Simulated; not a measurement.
C5H5BOS: results and run times by method

C5H5BOS (SMILES O=CC1=CC=C(S)B1) has 13 atoms, and is taken here as neutral and with spin multiplicity 1. A run at the r²SCAN-D4/def2-SVP level (141 basis functions) needed 3.9 s, on 2 threads of an Intel Xeon Platinum 8488C (Sapphire Rapids). Every run below took under ten seconds.

Neighbour distances include: C–S 1.74 Å, C–O 1.21 Å, C–C 1.35 to 1.45 Å, B–C 1.56 to 1.60 Å. Single points, computed with an electronic-structure code. Each one ran with 2 threads of an Intel Xeon Platinum 8488C (Sapphire Rapids).

Method     Basis                     Energy (hartree)  HOMO–LUMO gap (eV)  Wall time  Notes
r²SCAN-D4  def2-SVP (141 functions)  −691.20518        1.18                3.9 s      no search from other starts
HF         STO-3G (49 functions)     −681.22597        –                   0.77 s

No cost ratio is given, since the runs differ in settings.

The r²SCAN-D4/def2-SVP run was launched with:
    dft run input.yaml --threads 2 --pin off --max-ram 5220MiB --events-out events.jsonl --progress --plain --runs-dir runs

Each time is the wall time of a single run on a shared host, where other jobs can slow it. The program was a development build of December 2026, and later builds may differ in speed. Unless noted, its times include a search for a lower state from other starts. The results hold for the settings shown, and need not be converged.
